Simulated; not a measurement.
# C5H5ClOS at 3 levels of theory: results, times and hardware

C5H5ClOS (SMILES OCc1csc(Cl)c1) has 13 atoms, and is taken here as neutral and with spin multiplicity 1. A run at the CCSD(T)/def2-SVP level (145 basis functions) finished in 30 s, on 4 threads of an Arm Neoverse V1.

Neighbour distances include: C–Cl 1.72 Å, C–S 1.73 Å, C–O 1.41 Å, C–C 1.37 to 1.51 Å. Single points, run with an electronic-structure code. Each run used 4 threads of an Arm Neoverse V1.
- MP2 (def2-TZVPP, 340 functions; 16 frozen orbitals): 11 s; energy −1125.64045 hartree, correlation energy −1.40525 hartree
- CCSD(T) (def2-SVP, 145 functions; 16 frozen orbitals): 30 s; energy −1124.83861 hartree, correlation energy −1.20930 hartree

No ratio is drawn from the two times, since the runs differ in settings.

Another geometry was used too. Neighbour distances include: C–Cl 1.71 Å, C–S 1.72 to 1.73 Å, C–O 1.41 Å, C–C 1.36 to 1.50 Å. Single point, run with an electronic-structure code. Settings: def2-SVP (145 functions); no search from other starts. r²SCAN-D4 took 2.0 s on 4 threads of an Arm Neoverse V1. Result: energy −1126.45860 hartree.

The CCSD(T)/def2-SVP run was launched with `dft run input.yaml --threads 4 --pin off --max-ram 7830MiB --events-out events.jsonl --progress --plain --runs-dir runs`.

Times are wall-clock times, each measured once on a shared host, where other jobs can slow it. The times of the program are those of a development build of December 2026. Unless noted, its times include a search for a lower state from other starts. Results belong to these settings; their convergence is not shown here.
